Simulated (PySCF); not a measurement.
# C2HBF2S2: results and run times by method

C2HBF2S2 (SMILES FB1SC=C(F)S1) has 8 atoms, and is taken here as neutral and with spin multiplicity 1. An NMR calculation at the B3LYP/pcSseg-2 level (280 basis functions) needed 38 s in PySCF, on 1 thread of an Arm Neoverse V1. Every run below took under a minute.

Neighbour distances include: C–S 1.75 Å, B–S 1.80 to 1.81 Å, C–F 1.32 Å, B–F 1.32 Å. NMR calculations, run with PySCF 2.14.0 (with in-house routines). Settings: pcSseg-2 (280 functions); density fitting. Each run used 1 thread of an Arm Neoverse V1.

| Method | Mean C shielding (ppm) | Mean H shielding (ppm) | HOMO–LUMO gap (eV) | Wall time |
| --- | --- | --- | --- | --- |
| LDA | 40.7 | 24.88 | 4.43 | 39 s |
| KT2 | 54.4 | 25.44 | 4.52 | 50 s |
| B3LYP | 40.8 | 25.53 | 6.08 | 38 s |
| BHandHLYP | 45.2 | 25.51 | 8.49 | 39 s |
| ωB97X-D | 45.4 | 25.46 | 10.09 | 53 s |

With matching settings and hardware, B3LYP took about as long as LDA.

Times are wall-clock times, each measured once on a host shared with other jobs, which makes it rough. The results hold for the settings shown, and need not be converged.
